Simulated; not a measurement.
# The cost of calculations on CsCd4As3

The system is a crystal of composition CsCd4As3. A run at the r²SCAN level (8 atoms, 12×12×4 k mesh) finished in 2.0 min, on 1 thread of an Intel Xeon Platinum 8375C (Ice Lake). Every run below took under five minutes.

Cell: 8 atoms, space group P-3m1, edges of 4.723, 4.723 and 12.950 Å, angles of 90°, 90° and 120°, 31.27 Å³ per atom. Single points with forces and stress, run with an electronic-structure code. Settings: a 12×12×4 k mesh; no spin polarisation. Each one ran with 1 thread of an Intel Xeon Platinum 8375C (Ice Lake).

| Method | Basis | Gap (eV) | Pressure (GPa) | Largest force (eV/Å) | Wall time | Notes |
| --- | --- | --- | --- | --- | --- | --- |
| PBE | PAW, 420 eV | none | 0.0 | 0.001 | 4.4 min | also bands on a path, DOS, Bader charges, populations and fields on a grid |
| r²SCAN | PAW, 500 eV | none | −1.1 | 0.048 | 2.0 min |  |

No cost ratio is given, since the runs differ in settings.

The r²SCAN run was launched with `dft run input.yaml --threads 1 --pin off --max-ram 2560MiB --backend cpu --events-out ev --progress --plain --runs-dir out`.

Times are wall-clock times, each measured once on a host shared with other jobs, which makes it rough. The times of the program are those of a development build of December 2026. Results belong to these settings; their convergence is not shown here.
